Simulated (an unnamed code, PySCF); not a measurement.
# The cost of calculations on SnCl3F

SnCl3F has 5 atoms, and is taken here as neutral and with spin multiplicity 1. A run at the CCSD(T)/def2-TZVPP level (207 basis functions) finished in 4.0 s in the unnamed code, on one NVIDIA H100 GPU and 4 threads of an AMD EPYC 7R13 (Zen 3).

Neighbour distances: Sn–Cl 2.28 Å, Sn–F 1.89 Å. The geometry need not be a minimum. Single points, computed with the unnamed code. Settings: core potential.

| Method | Basis | Energy (hartree) | Correlation energy (hartree) | HOMO–LUMO gap (eV) | Wall time | Hardware | Notes |
| --- | --- | --- | --- | --- | --- | --- | --- |
| BLYP-D4 | def2-TZVPP (207 functions) | −1694.94701 | – | – | 1.4 s | 4 threads, AMD EPYC 7R13 (Zen 3) |  |
| PBE-D4 | def2-TZVPP (207 functions) | −1694.34987 | – | – | 1.3 s | 4 threads, AMD EPYC 7R13 (Zen 3) |  |
| B97M-V | def2-TZVPP (207 functions) | −1694.61398 | – | – | 4.5 s | 4 threads, AMD EPYC 7R13 (Zen 3) |  |
| r²SCAN-D4 | def2-TZVPP (207 functions) | −1694.95673 | – | – | 2.7 s | 4 threads, AMD EPYC 7R13 (Zen 3) |  |
| B3LYP-D4 | def2-TZVPP (207 functions) | −1695.12321 | – | – | 2.3 s | 4 threads, AMD EPYC 7R13 (Zen 3) |  |
| PBE0-D4 | def2-TZVPP (207 functions) | −1694.46529 | – | 6.74 | 2.6 s | 4 threads, AMD EPYC 7R13 (Zen 3) |  |
| ωB97M-V | def2-TZVPP (207 functions) | −1694.86944 | – | – | 5.5 s | 4 threads, AMD EPYC 7R13 (Zen 3) |  |
| PBE-QIDH | def2-TZVPP (207 functions) | −1694.00374 | – | – | 3.9 s | 4 threads, AMD EPYC 7R13 (Zen 3) | 20 frozen orbitals |
| MP2 | def2-QZVPP (349 functions) | −1693.01423 | −1.41745 | – | 3.5 s | 1 × NVIDIA H100 + 4 threads, AMD EPYC 7R13 (Zen 3) | 20 frozen orbitals |
| RPA@PBE | def2-TZVPP (207 functions) | −1693.17963 | −1.70686 | – | 3.4 s | 4 threads, AMD EPYC 7R13 (Zen 3) | 20 frozen orbitals |
| CCSD(T) | def2-TZVPP (207 functions) | −1692.74619 | −1.19669 | – | 4.0 s | 1 × NVIDIA H100 + 4 threads, AMD EPYC 7R13 (Zen 3) | 20 frozen orbitals |

On like hardware and at like settings, ωB97M-V/def2-TZVPP took about 4.2 times as long as PBE-D4/def2-TZVPP, PBE-QIDH/def2-TZVPP about 3.0 times and RPA@PBE/def2-TZVPP about 2.6 times. No ratio to PBE-D4/def2-TZVPP is drawn for MP2/def2-QZVPP or CCSD(T)/def2-TZVPP, since the runs differ in hardware or settings.

Neighbour distances: Sn–Cl 2.28 Å, Sn–F 1.89 Å. Single points, computed with PySCF 2.14.0. Settings: core potential. Hardware for each run: 1 thread of an Arm Neoverse V1.

| Method | Basis | Energy (hartree) | Correlation energy (hartree) | HOMO–LUMO gap (eV) | Dipole (D) | Notes |
| --- | --- | --- | --- | --- | --- | --- |
| BLYP | def2-SVP (94 functions) | −1694.29532 | – | 4.21 | 1.04 | also forces |
| HF | def2-SVP (94 functions) | −1690.92721 | – | 14.12 | 1.34 | also forces |
| PBE0 | def2-SVP (94 functions) | −1693.83606 | – | 6.69 | 1.11 | also forces |
| B2PLYP | def2-TZVP (192 functions) | −1694.35072 | – | – | – | 20 frozen orbitals |
| MP2 | def2-SVP (94 functions) | −1691.60864 | −0.68144 | – | – | 20 frozen orbitals; also forces |
| CCSD(T) | def2-SVP (94 functions) | −1691.66038 | −0.73318 | – | – | 20 frozen orbitals |

MP2/def2-SVP gives 93 % of the correlation energy of CCSD(T)/def2-SVP.

Neighbour distances at the start: Sn–Cl 2.28 to 2.29 Å, Sn–F 1.90 Å. Geometry optimisation, run with the unnamed code. Settings: def2-TZVP (192 functions); core potential. PBE0-D4 took 2.8 s on one NVIDIA H100 GPU and 11 threads of an AMD EPYC 7R13 (Zen 3). Result: energy −1694.46515 hartree, dipole 1.16 D.

The CCSD(T)/def2-TZVPP run was launched with `dft run in.yaml --threads 4 --pin off --events-out ev --progress --plain --max-ram 66560MiB --backend cuda --devices 0, --max-vram 37GiB`.

Each time is the wall time of a single run on a host shared with other jobs, which makes it rough. Other jobs may have used the GPU too. The unnamed code was a development build of December 2026, and later builds may differ in speed. Unless noted, its times include a search for a lower state from other starts. Results belong to these settings; their convergence is not shown here.
